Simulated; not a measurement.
# How long does HSE06 take for Na3Li13S8?

The system is a periodic cell of composition Na3Li13S8. A run at the HSE06 level (96 atoms, 1×1×1 k mesh) needed 65 s, on one NVIDIA H100 GPU and 2 threads of an AMD EPYC 7R13 (Zen 3). Every run below took under five minutes.

Cell: 96 atoms, space group P1, edges of 11.699 Å, angles of 90°, 16.68 Å³ per atom. Single point with forces, populations and analysis of states, computed with an electronic-structure code. Settings: plane waves to 420 eV with PAW; a 1×1×1 k mesh; no spin polarisation. HSE06 took 65 s on one NVIDIA H100 GPU and 2 threads of an AMD EPYC 7R13 (Zen 3). Result: gap 4.37 eV, largest force 0.030 eV/Å.

Starting cell: 96 atoms, space group P1, edges of 11.634 Å, angles of 90°, 16.40 Å³ per atom. Relaxation of the atoms and part of the cell, computed with an electronic-structure code. Further output: populations. Settings: plane waves to 420 eV with PAW; a 1×1×1 shifted k mesh; no spin polarisation; symmetry off. PBEsol took 17 s on one NVIDIA H100 GPU and 2 threads of an AMD EPYC 7R13 (Zen 3). Result: relaxed volume 16.68 Å³/atom, gap 3.75 eV.

The HSE06 run was launched with `dft run in.yaml --threads 2 --pin off --max-ram 20900MiB --runs-dir r --events-out ev --progress --plain --backend cuda --devices 0, --max-vram 18GiB`.

Each time is the wall time of a single run on a shared host, where other jobs can slow it. Other jobs may have used the GPU too. The times of the program are those of a development build of December 2026. Gaps are read on the k mesh, which can miss the band edges. The results hold for the settings shown, and need not be converged.
